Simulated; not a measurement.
# How long does HSE06 take for Cd47AlS48?

The system is a supercell of composition Cd47AlS48 with a charge of −1 per cell. A run at the HSE06 level (96 atoms, 1×1×1 shifted k mesh) took 2.4 min, on one NVIDIA GB300 GPU and 8 threads of an Arm Neoverse V2.

Cell: 96 atoms, edges of 12.371, 14.284 and 13.421 Å, angles of 90°, 24.70 Å³ per atom. Single point with forces, populations and analysis of states, run with an electronic-structure code. Settings: plane waves to 420 eV with PAW; a 1×1×1 shifted k mesh; no spin polarisation; symmetry off. HSE06 took 2.4 min on one NVIDIA GB300 GPU and 8 threads of an Arm Neoverse V2. Result: largest force 0.211 eV/Å.

At one k point in this cell, the results of HSE06 may be off.

Starting cell: 96 atoms, edges of 12.371, 14.284 and 13.421 Å, angles of 90°, 24.70 Å³ per atom. Its atoms' positions may differ from those above. Relaxation of the atoms, computed with an electronic-structure code. Further output: populations. Settings: plane waves to 420 eV with PAW; a 1×1×1 shifted k mesh; no spin polarisation; symmetry off. PBEsol took 13 s on one NVIDIA GB300 GPU and 8 threads of an Arm Neoverse V2. Result: gap 0.80 eV.

The HSE06 run was launched with `dft run in.yaml --threads 8 --pin off --max-ram 118750MiB --runs-dir r --events-out ev --progress --plain --backend cuda --devices 0,`.

Times are wall-clock times, each measured once on a shared host, where other jobs can slow it. Other jobs may have used the GPU too. The program was a development build of December 2026, and later builds may differ in speed. Gaps lie between the cell's highest filled and lowest empty level on the k mesh. Results belong to these settings; their convergence is not shown here.
